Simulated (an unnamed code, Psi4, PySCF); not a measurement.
# Timings for SnHBr3: PBE, CCSD(T) and more

SnHBr3 (SMILES [Br][SnH]([Br])[Br]) has 5 atoms, and is taken here as neutral and with spin multiplicity 1. A run at the CCSD(T)/def2-TZVPP level (208 basis functions) took 6.0 min in the unnamed code, on 4 threads of an Intel Xeon at 2.5 GHz.

Neighbour distances: Sn–Br 2.45 Å, Sn–H 1.70 Å. Single points, run with the unnamed code. Settings: core potential. Each run used 4 threads of an Intel Xeon at 2.5 GHz.

| Method | Basis | Energy (hartree) | Correlation energy (hartree) | HOMO–LUMO gap (eV) | Dipole (D) | Wall time | Notes |
| --- | --- | --- | --- | --- | --- | --- | --- |
| LDA | def2-TZVPP (208 functions) | −7926.49616 | – | 3.82 | – | 7.5 s |  |
| revPBE-D4 | def2-TZVPP (208 functions) | −7936.90299 | – | 3.98 | – | 10 s |  |
| B97M-V | def2-TZVPP (208 functions) | −7936.12692 | – | 4.66 | – | 19 s |  |
| r²SCAN-D4 | def2-TZVPP (208 functions) | −7937.55198 | – | 4.45 | 1.59 | 17 s | also forces |
| HSE06-D4 | def2-TZVPP (208 functions) | −7936.64403 | – | 5.31 | – | 20 s |  |
| PBE0-D4 | def2-TZVPP (208 functions) | −7936.63216 | – | 6.08 | – | 14 s |  |
| r²SCAN0-D4 | def2-TZVPP (208 functions) | −7937.52166 | – | 6.39 | – | 22 s |  |
| PBE-QIDH | def2-TZVPP (208 functions) | −7935.50405 | – | – | – | 29 s | 31 frozen orbitals |
| MP2 | def2-QZVPP (379 functions) | −7933.78993 | −2.30282 | – | – | 52 s | 31 frozen orbitals |
| RPA@PBE | def2-TZVPP (208 functions) | −7932.91422 | −1.64743 | – | – | 12 s | 31 frozen orbitals |
| CCSD(T) | def2-TZVPP (208 functions) | −7932.51550 | −1.17928 | – | – | 6.0 min | 31 frozen orbitals |

At the same numerical settings on the same kind of machine, PBE0-D4/def2-TZVPP took about 0.73 times as long as B97M-V/def2-TZVPP, RPA@PBE/def2-TZVPP about 0.62 times and CCSD(T)/def2-TZVPP about 19 times. A ratio under one can come from fewer iterations or a quieter host. No ratio to B97M-V/def2-TZVPP is drawn for HSE06-D4/def2-TZVPP, PBE-QIDH/def2-TZVPP or MP2/def2-QZVPP, because of different settings or possibly different loads on the hosts.

Another geometry was used too. Neighbour distances: Sn–Br 2.51 Å, Sn–H 1.78 Å. Single points with forces, run with PySCF 2.14.0. Settings: core potential. Each one ran with 1 thread of an Arm Neoverse V2.

| Method | Basis | Energy (hartree) | Correlation energy (hartree) | HOMO–LUMO gap (eV) | Dipole (D) | Notes |
| --- | --- | --- | --- | --- | --- | --- |
| PBE | def2-TZVP (200 functions) | −7936.34441 | – | 3.42 | 1.53 |  |
| HF | def2-SVP (127 functions) | −7930.37198 | – | 12.01 | 1.96 |  |
| TPSSh | def2-TZVP (200 functions) | −7937.17743 | – | 4.43 | 1.57 |  |
| MP2 | def2-SVP (127 functions) | −7931.16389 | −0.79191 | – | – | 31 frozen orbitals |

Neighbour distances: Sn–Br 2.45 Å, Sn–H 1.70 Å. Single points, run with Psi4 1.11. Settings: density fitting; core potential. Each run used 2 threads of an AMD EPYC 7R43 (Zen 3).

| Method | Basis | Energy (hartree) | Correlation energy (hartree) | HOMO–LUMO gap (eV) | Dipole (D) | Notes |
| --- | --- | --- | --- | --- | --- | --- |
| PBE-D4 | def2-TZVPP (208 functions) | −7936.35329 | – | 3.95 | 1.49 |  |
| r²SCAN-D4 | def2-TZVPP (208 functions) | −7937.55256 | – | 4.45 | 1.59 |  |
| ωB97M-V | def2-TZVPP (208 functions) | −7937.03258 | – | 10.22 | 1.64 |  |
| MP2 | def2-QZVPP (379 functions) | −7933.78908 | −2.30220 | – | – | 31 frozen orbitals; density fitting for correlation |

No ratio to PBE-D4/def2-TZVPP is drawn for r²SCAN-D4/def2-TZVPP, ωB97M-V/def2-TZVPP or MP2/def2-QZVPP, since the runs differ in settings.

The CCSD(T)/def2-TZVPP run was launched with `dft run in.yaml --threads 4 --pin off --events-out ev --progress --plain --max-ram 10444MiB`.

Each time is the wall time of a single run on a host shared with other jobs, which makes it rough. The times of the unnamed code are those of a development build of December 2026. Unless noted, its times include a search for a lower state from other starts. Results belong to these settings; their convergence is not shown here.
